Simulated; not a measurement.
# The cost of calculations on CH11PSi4

CH11PSi4 has 17 atoms, and is taken here as neutral and with spin multiplicity 1. A run at the CCSD(T)/def2-SVP level (159 basis functions) took 23 s, on 4 threads of an Arm Neoverse V1.

Neighbour distances include: Si–P 2.30 to 2.31 Å, Si–Si 2.34 to 2.74 Å, Si–C 1.90 to 1.92 Å, P–H 1.44 Å. Single points, computed with an electronic-structure code. Each run used 4 threads of an Arm Neoverse V1.

| Method | Basis | Energy (hartree) | Correlation energy (hartree) | Wall time | Notes |
| --- | --- | --- | --- | --- | --- |
| MP2 | def2-TZVPP (395 functions) | −1541.64478 | −0.82780 | 14 s | 26 frozen orbitals |
| CCSD(T) | def2-SVP (159 functions) | −1541.03178 | −0.78632 | 23 s | 26 frozen orbitals |

No ratio is drawn from the two times, since the runs differ in settings.

The CCSD(T)/def2-SVP run was launched with `dft run input.yaml --threads 4 --pin off --max-ram 7830MiB --events-out events.jsonl --progress --plain --runs-dir runs`.

Times are wall-clock times, each measured once on a host shared with other jobs, which makes it rough. The times of the program are those of a development build of December 2026. Unless noted, its times include a search for a lower state from other starts. Results belong to these settings; their convergence is not shown here.
